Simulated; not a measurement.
SnN2H3F: results and run times by method

SnN2H3F (SMILES [F][Sn-]1[NH][NH2+]1) has 7 atoms, and is taken here as neutral and with spin multiplicity 1. A run at the CCSD(T)/def2-TZVP level (161 basis functions) took 19 s, on 2 threads of an Intel Xeon 6975P-C (Granite Rapids). Every run below took under a minute.

Neighbour distances: Sn–F 1.98 Å, Sn–N 2.13 to 2.33 Å, N–N 1.43 Å, N–H 1.02 Å. Single points, run with an electronic-structure code. Settings: core potential. Each one ran with 2 threads of an Intel Xeon 6975P-C (Granite Rapids).

Method   Basis                       Energy (hartree)  Correlation energy (hartree)  HOMO–LUMO gap (eV)  Dipole (D)  Wall time  Notes
PBE0     def2-TZVPD (197 functions)  −425.35130        –                             5.16                2.14        2.8 s      also forces
CCSD(T)  def2-TZVP (161 functions)   −424.54957        −1.01976                      –                   –           19 s       7 frozen orbitals

No cost ratio is given, since the runs differ in settings.

Another geometry was used too. Neighbour distances: Sn–F 2.09 Å, Sn–N 2.14 to 2.46 Å, N–N 1.46 Å, N–H 1.02 Å. Single point, computed with an electronic-structure code. Settings: def2-SVP (83 functions); no search from other starts; core potential. r²SCAN-D4 took 0.60 s on 2 threads of an Intel Xeon 6975P-C (Granite Rapids). Result: energy −425.26104 hartree, HOMO–LUMO gap 3.28 eV.

The CCSD(T)/def2-TZVP run was launched with:
    dft run input.yaml --threads 2 --pin off --max-ram 4350MiB --events-out events.jsonl --progress --plain --runs-dir runs

Times are wall-clock times, each measured once on a shared host, where other jobs can slow it. The times of the program are those of a development build of December 2026. Unless noted, its times include a search for a lower state from other starts. Results belong to these settings; their convergence is not shown here.
